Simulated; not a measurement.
# Timings for C44H54Si2: PBE, B3LYP and more

C44H54Si2 has 100 atoms, and is taken here with a charge of +1 and with spin multiplicity 2. A run at the B3LYP-D4/def2-SVP level (922 basis functions) finished in 24 s, on one NVIDIA H100 GPU and 4 threads of an AMD EPYC 7R13 (Zen 3), building on an earlier run.

Neighbour distances: Si–C 1.84 to 1.93 Å, C–C 1.24 to 1.54 Å, C–H 1.10 to 1.12 Å. Single points, run with an electronic-structure code. Settings: def2-SVP (922 functions); unrestricted; no search from other starts; density fitting. Each run used one NVIDIA H100 GPU and 4 threads of an AMD EPYC 7R13 (Zen 3).
- PBE-D4 (started from an earlier run): 12 s; energy −2284.14127 hartree
- B3LYP-D4 (started from an earlier run): 24 s; energy −2286.83152 hartree
- PBE0-D4: 17 s; energy −2284.41220 hartree

No ratio to PBE-D4 is drawn for B3LYP-D4 or PBE0-D4, because of different settings or a start from an earlier run. A busy host probably lengthened the run of PBE-D4.

The B3LYP-D4 run was launched with `dft run in.yaml --threads 4 --pin off --events-out ev --progress --plain --max-ram 46080MiB --backend cuda --devices 0, --max-vram 37GiB`.

Times are wall-clock times, each measured once on a shared host, where other jobs can slow it. Other jobs may have used the GPU too. The times of the program are those of a development build of December 2026. The results hold for the settings shown, and need not be converged.
